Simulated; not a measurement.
# Timings for TiS2: PBE, CCSD(T) and more

TiS2 has 3 atoms, and is taken here with a charge of −1 and with spin multiplicity 2. A run at the CCSD(T)/def2-TZVPPD level (169 basis functions) needed 23 s, on 4 threads of an Arm Neoverse V2, building on an earlier run. Every run below took under a minute.

Neighbour distances: Ti–S 2.14 Å. Single points, run with an electronic-structure code. Settings: unrestricted; no search from other starts. Each one ran with 4 threads of an Arm Neoverse V2.

| Method | Basis | Energy (hartree) | Correlation energy (hartree) | Wall time | Notes |
| --- | --- | --- | --- | --- | --- |
| BLYP-D4 | def2-TZVPD (140 functions) | −1646.05262 | – | 2.7 s | started from an earlier run |
| PBE-D4 | def2-TZVPD (140 functions) | −1645.45910 | – | 2.5 s | started from an earlier run |
| r²SCAN-D4 | def2-TZVPD (140 functions) | −1645.92413 | – | 7.5 s | started from an earlier run |
| HF | 6-31G (53 functions) | −1643.43902 | – | 0.60 s |  |
| PBE0-D4 | def2-TZVPD (140 functions) | −1645.51742 | – | 8.0 s | started from an earlier run |
| r²SCANh-D4 | def2-TZVPD (140 functions) | −1645.90238 | – | 15 s | started from an earlier run |
| ωB97M-V | def2-TZVPD (140 functions) | −1645.88709 | – | 30 s | started from an earlier run |
| B2PLYP | def2-SVP (67 functions) | −1645.09313 | – | 2.6 s | 15 frozen orbitals |
| MP2 | def2-TZVPD (140 functions) | −1644.28428 | −0.68422 | 2.4 s | 15 frozen orbitals; started from an earlier run |
| RPA@PBE | def2-TZVPD (140 functions) | −1644.64860 | −1.15786 | 3.8 s | 15 frozen orbitals; started from an earlier run |
| CCSD(T) | def2-TZVPPD (169 functions) | −1644.42021 | −0.81738 | 23 s | 15 frozen orbitals; started from an earlier run |

No ratio to PBE-D4/def2-TZVPD is drawn for the higher levels, because of different settings or a start from an earlier run. The highest filled level lies above zero in at least one run, where the extra charge is then held only by the finite basis. The T1 diagnostic reaches 0.083, so coupled cluster is less dependable here than usual.

The CCSD(T)/def2-TZVPPD run was launched with `dft run in.yaml --threads 4 --pin off --events-out ev --progress --plain --max-ram 3916MiB`.

Each time is the wall time of a single run on a shared host, where other jobs can slow it. The times of the program are those of a development build of December 2026. Results belong to these settings; their convergence is not shown here.
